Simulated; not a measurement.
# How long does CCSD(T) take for CH5BTe?

CH5BTe has 8 atoms, and is taken here as neutral and with spin multiplicity 1. A run at the CCSD(T)/def2-TZVPP level (182 basis functions) took 43 s, on 2 threads of an Intel Xeon Platinum 8488C (Sapphire Rapids). Every run below took under a minute.

Neighbour distances include: C–Te 2.03 Å, B–Te 2.16 Å, Te–H 1.74 Å, C–H 1.09 Å. Single points, computed with an electronic-structure code. Settings: def2-TZVPP (182 functions); core potential. Each one ran with 2 threads of an Intel Xeon Platinum 8488C (Sapphire Rapids).
- PBE-D4: 1.7 s; energy −333.76803 hartree
- r²SCAN-D4: 2.8 s; energy −333.93315 hartree
- B3LYP-D4: 1.6 s; energy −333.98236 hartree
- PBE0-D4: 1.7 s; energy −333.79592 hartree, HOMO–LUMO gap 2.90 eV
- ωB97M-V: 5.5 s; energy −333.78994 hartree
- CCSD(T) (6 frozen orbitals): 43 s; energy −333.13172 hartree, correlation energy −0.79247 hartree

On like hardware and at like settings, r²SCAN-D4 took about 1.6 times as long as PBE-D4, ωB97M-V about 3.2 times and CCSD(T) about 25 times.

The CCSD(T) run was launched with `dft run in.yaml --threads 2 --pin off --events-out ev --progress --plain --max-ram 4352MiB`.

Each time is the wall time of a single run on a host shared with other jobs, which makes it rough. The program was a development build of December 2026, and later builds may differ in speed. Unless noted, its times include a search for a lower state from other starts. The results hold for the settings shown, and need not be converged.
